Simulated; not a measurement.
# What PBE0 and CCSD(T) cost for C4H4BBrS

C4H4BBrS (SMILES SC1=CC=CB1Br) has 11 atoms, and is taken here as neutral and with spin multiplicity 3, which need not be its ground state. A run at the CCSD(T)/def2-SVP level (140 basis functions) needed 72 s, on 2 threads of an Intel Xeon 6975P-C (Granite Rapids).

Neighbour distances include: B–Br 1.93 Å, C–S 1.72 Å, C–C 1.41 to 1.45 Å, B–C 1.54 Å. Single points, computed with an electronic-structure code. Settings: unrestricted. Each run used 2 threads of an Intel Xeon 6975P-C (Granite Rapids).

| Method | Basis | Energy (hartree) | Correlation energy (hartree) | Wall time | Notes |
| --- | --- | --- | --- | --- | --- |
| MP2 | def2-TZVPP (301 functions) | −3149.62614 | −1.13575 | 32 s | 19 frozen orbitals |
| CCSD(T) | def2-SVP (140 functions) | −3148.86355 | −1.01951 | 72 s | 19 frozen orbitals |

No ratio is drawn from the two times, since the runs differ in settings.

Another geometry was used too. Neighbour distances include: B–Br 1.91 Å, C–S 1.74 Å, C–C 1.37 to 1.49 Å, B–C 1.54 to 1.61 Å. Single point, run with an electronic-structure code. Settings: def2-SVPD (200 functions); unrestricted. PBE0 took 9.6 s on 2 threads of an Intel Xeon 6975P-C (Granite Rapids). Result: energy −3150.78135 hartree.

The CCSD(T)/def2-SVP run was launched with `dft run input.yaml --threads 2 --pin off --max-ram 5220MiB --events-out events.jsonl --progress --plain --runs-dir runs`.

Times are wall-clock times, each measured once on a host shared with other jobs, which makes it rough. The times of the program are those of a development build of December 2026. Unless noted, its times include a search for a lower state from other starts. Results belong to these settings; their convergence is not shown here.
